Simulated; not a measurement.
The cost of calculations on GaPHS

GaPHS has 4 atoms, and is taken here as neutral and with spin multiplicity 2. A run at the CCSDT(Q)/cc-pVDZ level (68 basis functions) needed 95 s, on 1 thread of an Arm Neoverse V2.

Neighbour distances: Ga–S 2.38 Å, Ga–P 2.72 Å, P–S 2.07 Å, P–H 1.42 Å. Single points, run with an electronic-structure code. Settings: unrestricted. Each one ran with 1 thread of an Arm Neoverse V2.

Method    Basis                   Energy (hartree)  Correlation energy (hartree)  Wall time  Notes
PBE       cc-pVDZ (68 functions)  −2664.37067       –                             3.0 s
revPBE    cc-pVDZ (68 functions)  −2664.71444       –                             3.7 s
r²SCAN    cc-pVDZ (68 functions)  −2664.91954       –                             8.5 s
HF        cc-pVDZ (68 functions)  −2662.09329       –                             6.5 s
B3LYP     cc-pVDZ (68 functions)  −2665.07198       –                             4.6 s
HSE06     cc-pVDZ (68 functions)  −2664.45326       –                             5.5 s
ωB97M-V   cc-pVDZ (68 functions)  −2664.84157       –                             22 s
B2PLYP    cc-pVDZ (68 functions)  −2664.29688       –                             6.0 s      24 frozen orbitals
MP2       6-31G* (75 functions)   −2662.06085       −0.25776                      5.5 s      24 frozen orbitals; also forces
RPA@PBE   cc-pVDZ (68 functions)  −2662.55171       −0.49818                      4.6 s      24 frozen orbitals
CCSD(T)   cc-pVDZ (68 functions)  −2662.42279       −0.32950                      17 s       24 frozen orbitals
CCSDT(Q)  cc-pVDZ (68 functions)  −2662.42515       −0.33185                      95 s       24 frozen orbitals

No ratio to PBE/cc-pVDZ is drawn for the higher levels, because of different settings or searches for a lower state. CCSDT(Q)/cc-pVDZ lies 2.36 millihartree below CCSD(T)/cc-pVDZ.

The CCSDT(Q)/cc-pVDZ run was launched with:
    dft run in.yaml --threads 1 --pin off --events-out ev --progress --plain --max-ram 2393MiB

Times are wall-clock times, each measured once on a shared host, where other jobs can slow it. The program was a development build of December 2026, and later builds may differ in speed. Unless noted, its times include a search for a lower state from other starts. Results belong to these settings; their convergence is not shown here.
